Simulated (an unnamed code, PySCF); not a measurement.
How long does CCSD(T) take for C2H3ClSi?

C2H3ClSi has 7 atoms, and is taken here as neutral and with spin multiplicity 1. A run at the CCSD(T)/def2-TZVPP level (188 basis functions) needed 47 s in the unnamed code, on 2 threads of an Arm Neoverse V2.

Neighbour distances include: Si–Cl 2.05 Å, Si–C 1.82 Å, C–C 1.21 Å, Si–H 1.48 Å. Single points, run with the unnamed code. Settings: def2-TZVPP (188 functions). Each run used 2 threads of an Arm Neoverse V2.

Method     Energy (hartree)  Correlation energy (hartree)  HOMO–LUMO gap (eV)  Wall time  Notes
PBE-D4     −827.30648        –                             –                   2.1 s
r²SCAN-D4  −827.64275        –                             –                   4.4 s
B3LYP-D4   −827.79695        –                             –                   2.8 s
PBE0-D4    −827.37763        –                             7.74                3.0 s
ωB97M-V    −827.67267        –                             –                   8.5 s
CCSD(T)    −826.64245        −0.67541                      –                   47 s       12 frozen orbitals

At the same numerical settings on the same kind of machine, r²SCAN-D4 took about 2.1 times as long as PBE-D4, ωB97M-V about 4.0 times and CCSD(T) about 22 times.

Another geometry was used too. Neighbour distances include: Si–Cl 2.02 Å, Si–C 1.85 Å, C–C 1.20 Å, Si–H 1.46 Å. NMR calculations with field gradients, run with PySCF 2.14.0 (with in-house routines). Settings: density fitting. Each run used 1 thread of an Intel Xeon Platinum 8488C (Sapphire Rapids).

Method  Basis                    Mean C shielding (ppm)  Mean H shielding (ppm)  HOMO–LUMO gap (eV)  Notes
OPBE    STO-3G (31 functions)    164.2                   29.92                   7.49
PBE0    pcSseg-1 (97 functions)  90.9                    27.50                   7.87                also fields on a grid

The CCSD(T)/def2-TZVPP run was launched with:
    dft run in.yaml --threads 2 --pin off --events-out ev --progress --plain --max-ram 4352MiB

Each time is the wall time of a single run on a host shared with other jobs, which makes it rough. The unnamed code was a development build of December 2026, and later builds may differ in speed. Unless noted, its times include a search for a lower state from other starts. The results hold for the settings shown, and need not be converged.
